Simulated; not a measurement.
# C2H4AlB at 6 levels of theory: results, times and hardware

C2H4AlB has 8 atoms, and is taken here as neutral and with spin multiplicity 1. A run at the CCSD(T)/def2-TZVPP level (191 basis functions) needed 38 s, on 2 threads of an Arm Neoverse V2. Every run below took under a minute.

Neighbour distances include: Al–C 1.87 to 1.95 Å, Al–B 2.41 Å, C–C 1.33 Å, B–C 1.46 Å. Single points, computed with an electronic-structure code. Settings: def2-TZVPP (191 functions). Hardware for each run: 2 threads of an Arm Neoverse V2.
- PBE-D4: 2.1 s; energy −345.57691 hartree
- r²SCAN-D4: 4.5 s; energy −345.76648 hartree
- B3LYP-D4: 2.3 s; energy −345.89662 hartree
- PBE0-D4: 2.7 s; energy −345.61108 hartree, HOMO–LUMO gap 5.24 eV
- ωB97M-V: 8.5 s; energy −345.78858 hartree
- CCSD(T) (8 frozen orbitals): 38 s; energy −345.17019 hartree, correlation energy −0.55305 hartree

With matching settings and hardware, r²SCAN-D4 took about 2.1 times as long as PBE-D4, ωB97M-V about 4.0 times and CCSD(T) about 18 times.

The CCSD(T) run was launched with `dft run in.yaml --threads 2 --pin off --events-out ev --progress --plain --max-ram 4352MiB`.

Times are wall-clock times, each measured once on a host shared with other jobs, which makes it rough. The times of the program are those of a development build of December 2026. Unless noted, its times include a search for a lower state from other starts. The results hold for the settings shown, and need not be converged.
